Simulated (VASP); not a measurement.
The cost of calculations on Sc2TiN3

The system is a crystal of composition Sc2TiN3. A run at the r²SCAN level (6 atoms, 12×12×12 k mesh) needed 97 min in VASP, with 1 MPI rank on an AMD EPYC (Zen 5).

Cell: 6 atoms, space group Immm, edges of 5.409 Å, angles of 146.6°, 131.8° and 59.9°, 10.73 Å³ per atom. Single points with forces and stress, computed with VASP 6.6.1. Settings: a 12×12×12 k mesh; no spin polarisation.

Method  Basis                          Gap (eV)  Pressure (GPa)  Largest force (eV/Å)  Wall time  Hardware                      Notes
PBE     PAW (N, Sc_sv, Ti_sv), 520 eV  none      0.8             0.020                 16 min     1 MPI rank, Intel Xeon
r²SCAN  PAW (N, Sc_sv, Ti_sv), 660 eV  none      −0.5            0.054                 97 min     1 MPI rank, AMD EPYC (Zen 5)  also fields on a grid

No cost ratio is given, since the runs differ in hardware and settings. The time of r²SCAN includes a first step with PBE, which took 26 min.

Each step of the r²SCAN run was launched with:
    mpirun -np 1 vasp_std > vasp.out

Each time is the wall time of a single run on a host shared with other jobs, which makes it rough. Results belong to these settings; their convergence is not shown here.
